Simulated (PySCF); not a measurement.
# CH8NO: results and run times by method

CH8NO (SMILES C[NH3+].O) has 11 atoms, and is taken here with a charge of +1 and with spin multiplicity 1. An NMR calculation at the PBE0/pcSseg-2 level (220 basis functions) needed 22 s in PySCF, on 1 thread of an Arm Neoverse V2. Every run below took under a minute.

Neighbour distances: C–N 1.49 Å, O–H 0.96 Å, N–H 1.02 to 1.06 Å, C–H 1.09 Å. No bond of normal length joins CH6N and H2O, which come within 1.65 Å. TDDFT calculation with polarisability, computed with PySCF 2.14.0 (with in-house routines). Settings: def2-SVPD (127 functions); density fitting. CAM-B3LYP (6 singlets and 2 triplets) took 11 s on 1 thread of an Arm Neoverse V2. Result: lowest singlet excitation 8.62 eV, HOMO–LUMO gap 12.27 eV.

The geometry is the same as above. NMR calculation with field gradients, run with PySCF 2.14.0 (with in-house routines). Settings: pcSseg-2 (220 functions); density fitting. PBE0 took 22 s on 1 thread of an Arm Neoverse V2. Result: mean C shielding 154.6 ppm, mean H shielding 27.12 ppm, HOMO–LUMO gap 9.76 eV.

Each time is the wall time of a single run on a host shared with other jobs, which makes it rough. The results hold for the settings shown, and need not be converged.
